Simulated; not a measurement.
C4H7FSi at 4 levels of theory: results, times and hardware

C4H7FSi (SMILES C=C(F)C=C[SiH3]) has 13 atoms, and is taken here as neutral and with spin multiplicity 1. A run at the CCSD(T)/def2-SVP level (123 basis functions) took 23 s, on 2 threads of an AMD EPYC 7R43 (Zen 3).

Neighbour distances include: Si–C 1.87 Å, C–F 1.34 Å, C–C 1.34 to 1.46 Å, Si–H 1.49 to 1.50 Å. Single points, computed with an electronic-structure code. Hardware for each run: 2 threads of an AMD EPYC 7R43 (Zen 3).

Method   Basis                       Energy (hartree)  Correlation energy (hartree)  Wall time  Notes
MP2      def2-TZVPP (295 functions)  −544.99817        −1.01011                      11 s       10 frozen orbitals
CCSD(T)  def2-SVP (123 functions)    −544.48584        −0.89786                      23 s       10 frozen orbitals

No ratio is drawn from the two times, since the runs differ in settings.

Neighbour distances at the start include: Si–C 1.82 Å, C–F 1.34 Å, C–C 1.25 to 1.43 Å, Si–H 1.47 to 1.51 Å. Geometry optimisation, run with an electronic-structure code. Settings: 6-31G (72 functions). CAM-B3LYP-D4 took 1.8 min on 2 threads of an Arm Neoverse N1. Result: energy −545.69582 hartree, dipole 1.75 D.

Another geometry was used too. Neighbour distances include: Si–C 1.89 Å, C–F 1.36 Å, C–C 1.33 to 1.45 Å, Si–H 1.46 to 1.47 Å. Single point, computed with an electronic-structure code. Settings: def2-SVP (123 functions); no search from other starts. r²SCAN-D4 took 2.4 s on 2 threads of an AMD EPYC 7R43 (Zen 3). Result: energy −545.47229 hartree, HOMO–LUMO gap 4.03 eV.

The CCSD(T)/def2-SVP run was launched with:
    dft run input.yaml --threads 2 --pin off --max-ram 5220MiB --events-out events.jsonl --progress --plain --runs-dir runs

Each time is the wall time of a single run on a host shared with other jobs, which makes it rough. The times of the program are those of a development build of December 2026. Unless noted, its times include a search for a lower state from other starts. The results hold for the settings shown, and need not be converged.
